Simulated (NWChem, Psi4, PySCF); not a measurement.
# What BLYP and CCSD cost for CH4BS

CH4BS (SMILES C[B]S) has 7 atoms, and is taken here as neutral and with spin multiplicity 2. A run at the CCSD/def2-SVPD level (99 basis functions) needed 2.0 min in Psi4, on 1 thread of an Intel Xeon at 2.7 GHz.

Neighbour distances: B–S 1.76 Å, B–C 1.55 Å, S–H 1.35 Å, C–H 1.10 Å. Single points, run with Psi4 1.11. Settings: unrestricted.

| Method | Basis | Energy (hartree) | Correlation energy (hartree) | Dipole (D) | Wall time | Hardware | Notes |
| --- | --- | --- | --- | --- | --- | --- | --- |
| BLYP | aug-cc-pVDZ (109 functions) | −463.47668 | – | 0.18 | 40 s | 1 thread, Intel Xeon 6975P-C (Granite Rapids) | also forces |
| HF | def2-SVP (66 functions) | −462.21654 | – | 0.40 | 2.1 s | 1 thread, Intel Xeon 6975P-C (Granite Rapids) | also forces |
| B1B95 | aug-cc-pVDZ (109 functions) | −463.52753 | – | 0.24 | 16 s | 1 thread, Intel Xeon 6975P-C (Granite Rapids) | density fitting |
| B3LYP | 6-31G* (57 functions) | −463.51356 | – | 0.47 | 11 s | 1 thread, Intel Xeon 6975P-C (Granite Rapids) | Cartesian functions |
| PBE0 | def2-SVP (66 functions) | −463.11861 | – | 0.10 | 17 s | 1 thread, Intel Xeon Platinum 8488C (Sapphire Rapids) | also forces |
| PBE0-DH | STO-3G (23 functions) | −458.05325 | – | – | 3.3 s | 1 thread, Intel Xeon 6975P-C (Granite Rapids) | 7 frozen orbitals; Cholesky decomposition; density fitting for correlation |
| MP2 | 2ZaPa-NR (87 functions) | −463.73807 | −0.39116 | – | 2.1 s | 1 thread, Intel Xeon 6975P-C (Granite Rapids) | no frozen orbitals; DKH2; density fitting; density fitting for correlation |
| CCSD | def2-SVPD (99 functions) | −462.62266 | −0.39945 | – | 2.0 min | 1 thread, Intel Xeon at 2.7 GHz | 7 frozen orbitals |

No ratio to BLYP/aug-cc-pVDZ is drawn for the higher levels, since the runs differ in hardware or settings.

The geometry is the same as above. Single points, run with PySCF 2.14.0. Settings: unrestricted.

| Method | Basis | Energy (hartree) | Correlation energy (hartree) | Notes |
| --- | --- | --- | --- | --- |
| MP2 | 6-31G* (54 functions) | −462.66819 | −0.30642 | 7 frozen orbitals |
| RPA@BHLYP | TZP (158 functions) | −463.04432 | – | 7 frozen orbitals; density fitting with def2-universal-jkfit |

The geometry is the same as above. Single point, run with NWChem 7.3.0. Settings: def2-TZVP (123 functions); unrestricted; r²SCAN. Result: energy −463.48273 hartree, dipole 0.24 D.

The CCSD/def2-SVPD run was launched with `psi4 -n 1 calc.dat calc.out`.

Each time is the wall time of a single run on a shared host, where other jobs can slow it. The results hold for the settings shown, and need not be converged.
